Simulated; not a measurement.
# CH5FSi3: results and run times by method

CH5FSi3 (SMILES F[Si]1=[SiH][SiH2]C1) has 10 atoms, and is taken here as neutral and with spin multiplicity 1. A run at the r²SCAN-D4/def2-SVP level (107 basis functions) finished in 2.4 s, on 2 threads of an Arm Neoverse V1. Every run below took under ten seconds.

Neighbour distances include: Si–Si 2.31 Å, Si–F 1.64 Å, Si–C 1.90 to 1.95 Å, Si–H 1.47 to 1.49 Å. Single points, computed with an electronic-structure code. Each one ran with 2 threads of an Arm Neoverse V1.
- r²SCAN-D4 (def2-SVP, 107 functions; no search from other starts): 2.4 s; energy −1008.88444 hartree
- HF (STO-3G, 42 functions): 0.18 s; energy −995.09200 hartree

No ratio is drawn from the two times, since the runs differ in settings.

The r²SCAN-D4/def2-SVP run was launched with `dft run input.yaml --threads 2 --pin off --max-ram 4350MiB --events-out events.jsonl --progress --plain --runs-dir runs`.

Times are wall-clock times, each measured once on a shared host, where other jobs can slow it. The program was a development build of December 2026, and later builds may differ in speed. Unless noted, its times include a search for a lower state from other starts. The results hold for the settings shown, and need not be converged.
